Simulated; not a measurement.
What PBE and RPA@PBE cost for C6H18MoN3O

C6H18MoN3O has 29 atoms, and is taken here as neutral and with spin multiplicity 2. A run at the RPA@PBE/def2-TZVP level (458 basis functions) needed 10 s, on one NVIDIA H100 GPU and 2 threads of an AMD EPYC 7R13 (Zen 3), building on an earlier run. Every run below took under a minute.

Neighbour distances: Mo–O 1.71 Å, Mo–N 1.96 Å, C–N 1.45 Å, C–H 1.10 to 1.11 Å. Single points, computed with an electronic-structure code. Settings: unrestricted. Each one ran with one NVIDIA H100 GPU and 2 threads of an AMD EPYC 7R13 (Zen 3).

Method     Basis                      Energy (hartree)  Correlation energy (hartree)  Dipole (D)  Wall time  Notes
PBE-D4     def2-TZVP (458 functions)  −546.88760        –                             3.11        5.5 s      no search from other starts; density fitting; core potential; started from an earlier run; also forces
r²SCAN-D4  def2-TZVP (458 functions)  −547.20387        –                             3.20        8.5 s      no search from other starts; density fitting; core potential; started from an earlier run; also forces
HF         STO-3G (95 functions)      −4406.07557       –                             –           4.2 s      no search from other starts
PBE0-D4    def2-TZVP (458 functions)  −546.86464        –                             –           7.0 s      no search from other starts; density fitting; core potential; started from an earlier run
PBE-QIDH   def2-SVP (261 functions)   −545.97724        –                             –           22 s       10 frozen orbitals; core potential
MP2        def2-TZVP (458 functions)  −546.00802        −2.39620                      –           7.0 s      10 frozen orbitals; no search from other starts; core potential; started from an earlier run
RPA@PBE    def2-TZVP (458 functions)  −547.18523        −3.72841                      –           10 s       10 frozen orbitals; no search from other starts; core potential; started from an earlier run

No ratio to PBE-D4/def2-TZVP is drawn for the higher levels, because of different settings or a start from an earlier run. ⟨S²⟩ of the unrestricted determinant reaches 1.20, against 0.75 for a pure spin state.

The RPA@PBE/def2-TZVP run was launched with:
    dft run in.yaml --threads 2 --pin off --events-out ev --progress --plain --max-ram 32768MiB --backend cuda --devices 0, --max-vram 18GiB

Times are wall-clock times, each measured once on a host shared with other jobs, which makes it rough. Other jobs may have used the GPU too. The times of the program are those of a development build of December 2026. Unless noted, its times include a search for a lower state from other starts. Results belong to these settings; their convergence is not shown here.
